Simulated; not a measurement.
# How long does r²SCAN take for CH4NNaSi?

CH4NNaSi has 8 atoms, and is taken here as neutral and with spin multiplicity 1. A run at the r²SCAN-D4/def2-SVP level (81 basis functions) took 1.7 s, on 2 threads of an Arm Neoverse V1. Every run below took under ten seconds.

Neighbour distances include: Si–N 1.73 Å, Na–N 2.43 Å, Na–C 2.23 Å, C–N 1.28 Å. Single points, run with an electronic-structure code. Each run used 2 threads of an Arm Neoverse V1.

| Method | Basis | Energy (hartree) | Wall time | Notes |
| --- | --- | --- | --- | --- |
| r²SCAN-D4 | def2-SVP (81 functions) | −546.66442 | 1.7 s | no search from other starts |
| HF | STO-3G (32 functions) | −538.84672 | 0.12 s |  |

No ratio is drawn from the two times, since the runs differ in settings.

The r²SCAN-D4/def2-SVP run was launched with `dft run input.yaml --threads 2 --pin off --max-ram 4350MiB --events-out events.jsonl --progress --plain --runs-dir runs`.

Each time is the wall time of a single run on a shared host, where other jobs can slow it. The program was a development build of December 2026, and later builds may differ in speed. Unless noted, its times include a search for a lower state from other starts. Results belong to these settings; their convergence is not shown here.
